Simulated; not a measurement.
# What HF and r²SCAN cost for C3H6FNa

C3H6FNa has 11 atoms, and is taken here as neutral and with spin multiplicity 1. A run at the r²SCAN-D4/def2-SVP level (101 basis functions) took 1.5 s, on 2 threads of an Arm Neoverse V2. Every run below took under ten seconds.

Neighbour distances: C–F 1.38 Å, C–C 1.19 Å, Na–H 1.58 Å, C–H 1.05 to 1.09 Å. No bond of normal length joins C2H2, CH3F and NaH, which come within 2.50 Å. Single points, computed with an electronic-structure code. Each run used 2 threads of an Arm Neoverse V2.

| Method | Basis | Energy (hartree) | Wall time | Notes |
| --- | --- | --- | --- | --- |
| r²SCAN-D4 | def2-SVP (101 functions) | −379.52806 | 1.5 s | no search from other starts |
| HF | STO-3G (35 functions) | −373.34415 | 0.10 s |  |

No cost ratio is given, since the runs differ in settings.

The r²SCAN-D4/def2-SVP run was launched with `dft run input.yaml --threads 2 --pin off --max-ram 4350MiB --events-out events.jsonl --progress --plain --runs-dir runs`.

Each time is the wall time of a single run on a host shared with other jobs, which makes it rough. The program was a development build of December 2026, and later builds may differ in speed. Unless noted, its times include a search for a lower state from other starts. The results hold for the settings shown, and need not be converged.
